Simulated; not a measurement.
# The cost of calculations on GeI4

GeI4 has 5 atoms, and is taken here as neutral and with spin multiplicity 1. A run at the CCSD(T)/def2-SVP level (136 basis functions) finished in 60 s, on 4 threads of an Arm Neoverse V1, building on an earlier run. Every run below took under five minutes.

Neighbour distances: I–I 2.81 to 3.19 Å, Ge–I 2.58 to 2.92 Å. Single points, computed with an electronic-structure code. Settings: no search from other starts; core potential; started from an earlier run. Each one ran with 4 threads of an Arm Neoverse V1.

| Method | Basis | Energy (hartree) | Correlation energy (hartree) | HOMO–LUMO gap (eV) | Dipole (D) | Wall time | Notes |
| --- | --- | --- | --- | --- | --- | --- | --- |
| LDA | def2-TZVP (248 functions) | −3263.16065 | – | 1.79 | – | 1.9 s |  |
| PBE-D4 | def2-TZVP (248 functions) | −3267.61909 | – | 1.86 | 1.27 | 4.2 s | also forces |
| r²SCAN-D4 | def2-TZVP (248 functions) | −3268.41316 | – | 2.11 | – | 8.0 s |  |
| HSE06-D4 | def2-TZVP (248 functions) | −3267.75256 | – | 2.72 | – | 9.0 s |  |
| LC-ωPBE | def2-TZVP (248 functions) | −3267.78429 | – | 7.51 | – | 6.0 s |  |
| PBE0-D4 | def2-TZVP (248 functions) | −3267.75645 | – | 3.44 | – | 9.0 s |  |
| MP2 | def2-TZVP (248 functions) | −3264.32634 | −2.22869 | – | – | 13 s | 25 frozen orbitals |
| CCSD(T) | def2-SVP (136 functions) | −3262.52943 | −0.74085 | – | – | 60 s | 25 frozen orbitals |

No ratio to PBE-D4/def2-TZVP is drawn for the higher levels, since the runs differ in settings.

The CCSD(T)/def2-SVP run was launched with `dft run in.yaml --threads 4 --pin off --events-out ev --progress --plain --max-ram 4787MiB`.

Times are wall-clock times, each measured once on a host shared with other jobs, which makes it rough. The times of the program are those of a development build of December 2026. The results hold for the settings shown, and need not be converged.
